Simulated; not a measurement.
# Al7BN8 at 2 levels of theory: results, times and hardware

The system is a periodic cell of composition Al7BN8. A run at the r²SCAN level (96 atoms, 1×1×1 shifted k mesh) needed 3.5 s, on one NVIDIA GB200 GPU and 8 threads of an Arm Neoverse V2. Every run below took under ten seconds.

Cell: 96 atoms, space group Pm, edges of 9.169, 10.552 and 9.745 Å, angles of 90°, 9.82 Å³ per atom. Single point with forces, populations and analysis of states, run with an electronic-structure code. Settings: plane waves to 500 eV with PAW; a 1×1×1 shifted k mesh; no spin polarisation; symmetry off. r²SCAN took 3.5 s on one NVIDIA GB200 GPU and 8 threads of an Arm Neoverse V2. Result: gap 5.31 eV, largest force 0.373 eV/Å.

Starting cell: 96 atoms, space group P1, edges of 9.135, 10.548 and 9.780 Å, angles of 90°, 9.82 Å³ per atom. Relaxation of the atoms and part of the cell, computed with an electronic-structure code. Further output: populations. Settings: plane waves to 420 eV with PAW; a 1×1×1 shifted k mesh; no spin polarisation; symmetry off. PBEsol took 6.6 s on one NVIDIA GB200 GPU and 8 threads of an Arm Neoverse V2. Result: relaxed volume 9.82 Å³/atom, gap 4.62 eV.

The r²SCAN run was launched with `dft run in.yaml --threads 8 --pin off --max-ram 118750MiB --runs-dir r --events-out ev --progress --plain --backend cuda --devices 0, --max-vram 170GiB`.

Each time is the wall time of a single run on a host shared with other jobs, which makes it rough. Other jobs may have used the GPU too. The program was a development build of December 2026, and later builds may differ in speed. Gaps are read on the k mesh, which can miss the band edges. Results belong to these settings; their convergence is not shown here.
